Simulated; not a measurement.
# How long does CCSD(T) take for C3H9O3Sn?

C3H9O3Sn has 16 atoms, and is taken here as neutral and with spin multiplicity 2. A run at the CCSD(T)/def2-TZVPP level took 65 s, on one NVIDIA H100 GPU and 4 threads of an AMD EPYC 7R13 (Zen 3).

Neighbour distances: Sn–O 2.01 Å, C–O 1.40 Å, C–H 1.10 to 1.11 Å. Single points, computed with an electronic-structure code. Settings: def2-TZVPP; unrestricted; core potential.

| Method | Energy (hartree) | Dipole (D) | Wall time | Hardware | Notes |
| --- | --- | --- | --- | --- | --- |
| LDA | −556.76855 | 0.33 | 2.1 s | 8 threads, AMD EPYC 9R45 (Zen 5) | also forces |
| PBE-D4 | −559.45474 | 0.47 | 3.0 s | 8 threads, AMD EPYC 9R45 (Zen 5) | also forces |
| B97M-V | −559.77535 | 0.72 | 7.0 s | 8 threads, AMD EPYC 9R45 (Zen 5) | also forces |
| r²SCAN-D4 | −559.74494 | 0.62 | 3.9 s | 8 threads, AMD EPYC 9R45 (Zen 5) | also forces |
| B3LYP-D4 | −559.94531 | 0.81 | 3.5 s | 8 threads, AMD EPYC 9R45 (Zen 5) | also forces |
| PBE0-D4 | −559.46451 | 0.90 | 3.5 s | 8 threads, AMD EPYC 9R45 (Zen 5) | also forces |
| ωB97M-V | −559.65167 | 1.15 | 8.0 s | 8 threads, AMD EPYC 9R45 (Zen 5) | also forces |
| B2PLYP | −559.37358 | – | 5.3 s | 8 threads, AMD EPYC 9R45 (Zen 5) |  |
| MP2 | −558.45479 | – | 3.9 s | 8 threads, AMD EPYC 9R45 (Zen 5) |  |
| CCSD(T) | −558.54749 | – | 65 s | 1 × NVIDIA H100 + 4 threads, AMD EPYC 7R13 (Zen 3) |  |

No ratio to PBE-D4 is drawn for the higher levels, because of different hardware or settings or searches for a lower state.

The MP2 run was launched with `dft run input.yaml --threads 8 --pin off --max-ram 18432MiB --backend cpu --events-out ev --progress --plain --runs-dir out`.

Times are wall-clock times, each measured once on a shared host, where other jobs can slow it. Other jobs may have used the GPU too. The program was a development build of December 2026, and later builds may differ in speed. Unless noted, its times include a search for a lower state from other starts. Results belong to these settings; their convergence is not shown here.
